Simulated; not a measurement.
The cost of calculations on CH4ClO

CH4ClO has 7 atoms, and is taken here as neutral and with spin multiplicity 2. A run at the CCSD(T)/def2-TZVPP level (160 basis functions) took 53 s, on 4 threads of an Arm Neoverse V2. Every run below took under a minute.

Neighbour distances: C–Cl 1.69 Å, O–H 0.96 Å, C–H 1.08 Å. No bond of normal length joins H2O and CH2Cl, which come within 2.37 Å. Single points, computed with an electronic-structure code. Settings: unrestricted. Hardware for each run: 4 threads of an Arm Neoverse V2.

Method     Basis                       Energy (hartree)  Correlation energy (hartree)  Wall time  Notes
LDA        def2-TZVPP (160 functions)  −573.50759        –                             0.86 s
PBE-D4     def2-TZVPP (160 functions)  −575.61460        –                             5.5 s
B97M-V     def2-TZVPP (160 functions)  −575.78946        –                             5.5 s
r²SCAN-D4  def2-TZVPP (160 functions)  −575.84571        –                             3.2 s
HF         STO-3G (23 functions)       −568.03984        –                             0.10 s
B3LYP-D4   def2-TZVPP (160 functions)  −575.96300        –                             2.0 s
PBE0-D4    def2-TZVPP (160 functions)  −575.65722        –                             2.1 s
ωB97M-V    def2-TZVPP (160 functions)  −575.85859        –                             4.7 s
B2PLYP     def2-TZVPP (160 functions)  −575.71797        –                             2.8 s      7 frozen orbitals
MP2        def2-QZVPP (304 functions)  −575.24242        −0.65273                      7.0 s      7 frozen orbitals
RPA@PBE    def2-TZVPP (160 functions)  −575.52746        −0.99086                      3.5 s      7 frozen orbitals
CCSD(T)    def2-TZVPP (160 functions)  −575.23200        −0.66122                      53 s       7 frozen orbitals

No ratio to PBE-D4/def2-TZVPP is drawn for the higher levels, because of different settings or searches for a lower state.

The CCSD(T)/def2-TZVPP run was launched with:
    dft run in.yaml --threads 4 --pin off --events-out ev --progress --plain --max-ram 9574MiB

Times are wall-clock times, each measured once on a shared host, where other jobs can slow it. The times of the program are those of a development build of December 2026. Unless noted, its times include a search for a lower state from other starts. Results belong to these settings; their convergence is not shown here.
